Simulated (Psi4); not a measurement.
# How long does CAM-B3LYP take for PH2O3?

PH2O3 (SMILES O=[PH]([O-])O) has 6 atoms, and is taken here with a charge of −1 and with spin multiplicity 3, which need not be its ground state. A run at the CAM-B3LYP/6-311+G** level (108 basis functions) needed 97 s in Psi4, on 1 thread of an AMD EPYC 9R45 (Zen 5). Every run below took under five minutes.

Neighbour distances: P–O 1.48 to 1.67 Å, P–H 1.41 Å, O–H 0.95 Å. Single points, run with Psi4 1.11. Settings: 6-311+G** (108 functions); unrestricted. Hardware for each run: 1 thread of an AMD EPYC 9R45 (Zen 5).

| Method | Energy (hartree) | Wall time | Notes |
| --- | --- | --- | --- |
| CAM-B3LYP | −568.15841 | 97 s |  |
| ωB97X | −568.14123 | 94 s | also forces |

No cost ratio is given, since the runs differ in settings. The highest filled level lies above zero in at least one run, where the extra charge is then held only by the finite basis.

The CAM-B3LYP run was launched with `psi4 input.inp input.out -n 1`.

Times are wall-clock times, each measured once on a host shared with other jobs, which makes it rough. Results belong to these settings; their convergence is not shown here.
